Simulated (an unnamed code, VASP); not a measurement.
# BaMn2Ge2: results and run times by method

The system is a crystal of composition BaMn2Ge2. A run at the r²SCAN level (5 atoms, 5×5×5 k mesh) finished in 3.4 min in VASP, with 1 MPI rank on an Intel Xeon.

Starting cell: 5 atoms, space group I4/mmm, edges of 6.447 Å, angles of 138.1°, 138.1° and 60.7°, 23.61 Å³ per atom. Relaxation of cell and atoms, run with the unnamed code. Further output: populations. Settings: plane waves to 420 eV with PAW; a 6×6×6 k mesh; spin-polarised; PBEsol. Result: relaxed volume 20.14 Å³/atom, no gap, net moment 4.30 μB.

Another cell: 5 atoms, space group I4/mmm, edges of 4.393, 4.393 and 5.994 Å, angles of 68.5°, 68.5° and 90°, 19.79 Å³ per atom. Single point with forces and stress, run with VASP 6.6.1. Settings: plane waves to 550 eV with PAW (Ba_sv, Ge_d, Mn_pv); a 5×5×5 k mesh; no spin polarisation. r²SCAN took 3.4 min with 1 MPI rank on an Intel Xeon. Result: no gap, pressure −5.1 GPa, largest force 2.855 eV/Å.

The forces show that the atoms are well away from equilibrium. The time of r²SCAN includes a first step with PBE, which took 51 s.

Each step of the r²SCAN run was launched with `mpirun -np 1 vasp_std > vasp.out`.

Times are wall-clock times, each measured once on a shared host, where other jobs can slow it. The results hold for the settings shown, and need not be converged.
